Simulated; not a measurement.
How long does CCSD(T) take for C3H10BFO?

C3H10BFO (SMILES C[BH-](F)[O+](C)C) has 16 atoms, and is taken here as neutral and with spin multiplicity 1. A run at the CCSD(T)/def2-SVP level (134 basis functions) finished in 21 s, on 4 threads of an Arm Neoverse V2.

Neighbour distances include: C–O 1.43 Å, B–F 1.39 Å, B–O 1.74 Å, B–C 1.59 Å. Single points, run with an electronic-structure code. Each one ran with 4 threads of an Arm Neoverse V2.

Method   Basis                       Energy (hartree)  Correlation energy (hartree)  Wall time  Notes
MP2      def2-TZVPP (326 functions)  −319.72698        −1.14598                      6.6 s      6 frozen orbitals
CCSD(T)  def2-SVP (134 functions)    −319.20824        −0.99867                      21 s       6 frozen orbitals

No ratio is drawn from the two times, since the runs differ in settings.

Another geometry was used too. Neighbour distances include: C–O 1.42 Å, B–F 1.38 Å, B–O 1.75 Å, B–C 1.61 Å. Single point, run with an electronic-structure code. Settings: def2-SVP (134 functions); no search from other starts. r²SCAN-D4 took 1.7 s on 4 threads of an Arm Neoverse V2. Result: energy −319.87660 hartree.

The CCSD(T)/def2-SVP run was launched with:
    dft run input.yaml --threads 4 --pin off --max-ram 7830MiB --events-out events.jsonl --progress --plain --runs-dir runs

Times are wall-clock times, each measured once on a shared host, where other jobs can slow it. The program was a development build of December 2026, and later builds may differ in speed. Unless noted, its times include a search for a lower state from other starts. The results hold for the settings shown, and need not be converged.
